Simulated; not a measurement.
# Timings for C5H2FNO2: HF and r²SCAN

C5H2FNO2 (SMILES N#CC1=COC(=CF)O1) has 11 atoms, and is taken here as neutral and with spin multiplicity 1. A run at the r²SCAN-D4/def2-SVP level (136 basis functions) finished in 1.7 s, on 4 threads of an Arm Neoverse V2. Every run below took under ten seconds.

Neighbour distances include: C–F 1.35 Å, C–O 1.36 to 1.38 Å, C–N 1.15 Å, C–C 1.33 to 1.40 Å. Single points, computed with an electronic-structure code. Hardware for each run: 4 threads of an Arm Neoverse V2.
- r²SCAN-D4 (def2-SVP, 136 functions; no search from other starts): 1.7 s; energy −496.04105 hartree
- HF (STO-3G, 47 functions): 0.20 s; energy −487.56246 hartree

No ratio is drawn from the two times, since the runs differ in settings.

The r²SCAN-D4/def2-SVP run was launched with `dft run input.yaml --threads 4 --pin off --max-ram 7830MiB --events-out events.jsonl --progress --plain --runs-dir runs`.

Times are wall-clock times, each measured once on a shared host, where other jobs can slow it. The times of the program are those of a development build of December 2026. Unless noted, its times include a search for a lower state from other starts. Results belong to these settings; their convergence is not shown here.
